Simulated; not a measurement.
# Timings for C4H8GeSSi: r²SCAN, CCSD(T) and more

C4H8GeSSi (SMILES S[Si]1([GeH3])C=CC=C1) has 15 atoms, and is taken here as neutral and with spin multiplicity 1. A run at the CCSD(T)/def2-SVP level (164 basis functions) finished in 3.8 min, on 2 threads of an AMD EPYC (Zen 3).

Neighbour distances include: Ge–Si 2.38 Å, Si–S 2.16 Å, Si–C 1.87 Å, C–C 1.36 to 1.48 Å. Single points, run with an electronic-structure code. Each run used 2 threads of an AMD EPYC (Zen 3).

| Method | Basis | Energy (hartree) | Correlation energy (hartree) | HOMO–LUMO gap (eV) | Dipole (D) | Wall time | Notes |
| --- | --- | --- | --- | --- | --- | --- | --- |
| PBE0 | def2-SVPD (233 functions) | −2920.64240 | – | 4.91 | 1.91 | 48 s | also forces |
| MP2 | def2-TZVPP (368 functions) | −2919.22823 | −1.18765 | – | – | 99 s | 23 frozen orbitals |
| CCSD(T) | def2-SVP (164 functions) | −2918.44810 | −1.08353 | – | – | 3.8 min | 23 frozen orbitals |

No ratio to PBE0/def2-SVPD is drawn for MP2/def2-TZVPP or CCSD(T)/def2-SVP, since the runs differ in settings.

Another geometry was used too. Neighbour distances include: Ge–Si 2.34 Å, Si–S 2.16 Å, Si–C 1.89 Å, C–C 1.34 to 1.45 Å. Single point, run with an electronic-structure code. Settings: def2-SVP (164 functions); no search from other starts. r²SCAN-D4 took 13 s on 2 threads of an AMD EPYC (Zen 3). Result: energy −2921.18237 hartree, HOMO–LUMO gap 3.30 eV.

The CCSD(T)/def2-SVP run was launched with `dft run input.yaml --threads 2 --pin off --max-ram 5220MiB --events-out events.jsonl --progress --plain --runs-dir runs`.

Times are wall-clock times, each measured once on a host shared with other jobs, which makes it rough. The program was a development build of December 2026, and later builds may differ in speed. Unless noted, its times include a search for a lower state from other starts. Results belong to these settings; their convergence is not shown here.
